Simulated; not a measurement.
# Timings for KSrCeSbO6: PBE, r²SCAN and more

The system is a crystal of composition KSrCeSbO6. A relaxation of cell and atoms at the r²SCAN level (10 atoms, 6×6×6 k mesh) took 23 s, on 8 threads of an Arm Neoverse V2.

Starting cell: 10 atoms, space group F-43m, edges of 6.005 Å, angles of 60°, 15.31 Å³ per atom. Relaxations of cell and atoms, computed with an electronic-structure code. Settings: a 6×6×6 k mesh; no spin polarisation. Each one ran with 8 threads of an Arm Neoverse V2.
- PBE+U (plane waves to 420 eV with PAW; U = 5 eV on Ce): 12 s; relaxed volume 15.18 Å³/atom, gap 2.30 eV
- PBEsol+U (plane waves to 420 eV with PAW; U = 5 eV on Ce): 18 s; relaxed volume 14.69 Å³/atom, gap 2.52 eV
- r²SCAN (plane waves to 500 eV with PAW): 23 s; relaxed volume 14.73 Å³/atom, gap 2.34 eV

No ratio to PBE+U is drawn for r²SCAN, since the runs differ in settings.

The r²SCAN run was launched with `dft run input.yaml --threads 8 --pin off --max-ram 16384MiB --backend cpu --events-out ev --progress --plain --runs-dir out`.

Each time is the wall time of a single run on a shared host, where other jobs can slow it. The times of the program are those of a development build of December 2026. Gaps are read on the k mesh, which can miss the band edges. Results belong to these settings; their convergence is not shown here.
